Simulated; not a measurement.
# The cost of calculations on C3H11N3Si

C3H11N3Si (SMILES N[SiH]1CNCCN1) has 18 atoms, and is taken here as neutral and with spin multiplicity 1. A run at the r²SCAN-D4/def2-SVP level (157 basis functions) took 2.5 s, on 4 threads of an Arm Neoverse V1. Every run below took under ten seconds.

Neighbour distances include: Si–N 1.72 to 1.73 Å, Si–C 1.90 Å, C–N 1.45 to 1.46 Å, C–C 1.53 Å. Single points, computed with an electronic-structure code. Hardware for each run: 4 threads of an Arm Neoverse V1.
- r²SCAN-D4 (def2-SVP, 157 functions; no search from other starts): 2.5 s; energy −574.23542 hartree
- HF (STO-3G, 50 functions): 0.22 s; energy −565.50247 hartree

No cost ratio is given, since the runs differ in settings.

The r²SCAN-D4/def2-SVP run was launched with `dft run input.yaml --threads 4 --pin off --max-ram 7830MiB --events-out events.jsonl --progress --plain --runs-dir runs`.

Times are wall-clock times, each measured once on a shared host, where other jobs can slow it. The times of the program are those of a development build of December 2026. Unless noted, its times include a search for a lower state from other starts. The results hold for the settings shown, and need not be converged.
